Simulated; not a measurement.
# Timings for TiS2: PBE, CCSD(T) and more

TiS2 has 3 atoms, and is taken here with a charge of −1 and with spin multiplicity 4, which need not be its ground state. A run at the CCSD(T)/def2-TZVPPD level (169 basis functions) finished in 46 s, on 4 threads of an Arm Neoverse V2, building on an earlier run. Every run below took under five minutes.

Neighbour distances: Ti–S 2.23 Å. Single points, computed with an electronic-structure code. Settings: unrestricted; no search from other starts. Each one ran with 4 threads of an Arm Neoverse V2.

| Method | Basis | Energy (hartree) | Correlation energy (hartree) | Wall time | Notes |
| --- | --- | --- | --- | --- | --- |
| BLYP-D4 | def2-TZVPD (140 functions) | −1645.99483 | – | 23 s | started from an earlier run |
| PBE-D4 | def2-TZVPD (140 functions) | −1645.39837 | – | 18 s | started from an earlier run |
| r²SCAN-D4 | def2-TZVPD (140 functions) | −1645.86962 | – | 45 s | started from an earlier run |
| HF | STO-3G (36 functions) | −1625.98710 | – | 0.30 s |  |
| HSE06-D4 | def2-TZVPD (140 functions) | −1645.44178 | – | 9.5 s | started from an earlier run |
| PBE0-D4 | def2-TZVPD (140 functions) | −1645.46400 | – | 32 s | started from an earlier run |
| ωB97M-V | def2-TZVPD (140 functions) | −1645.82729 | – | 2.0 min | started from an earlier run |
| MP2 | def2-TZVPD (140 functions) | −1644.21206 | −0.62728 | 4.4 s | 15 frozen orbitals; started from an earlier run |
| RPA@PBE | def2-TZVPD (140 functions) | −1644.59065 | −1.11238 | 24 s | 15 frozen orbitals; started from an earlier run |
| CCSD(T) | def2-TZVPPD (169 functions) | −1644.35827 | −0.77038 | 46 s | 15 frozen orbitals; started from an earlier run |

No ratio to PBE-D4/def2-TZVPD is drawn for the higher levels, because of different settings or a start from an earlier run. The highest filled level lies above zero in at least one run, where the extra charge is then held only by the finite basis. The T1 diagnostic reaches 0.056, so coupled cluster is less dependable here than usual.

The CCSD(T)/def2-TZVPPD run was launched with `dft run in.yaml --threads 4 --pin off --events-out ev --progress --plain --max-ram 3916MiB`.

Times are wall-clock times, each measured once on a host shared with other jobs, which makes it rough. The times of the program are those of a development build of December 2026. The results hold for the settings shown, and need not be converged.
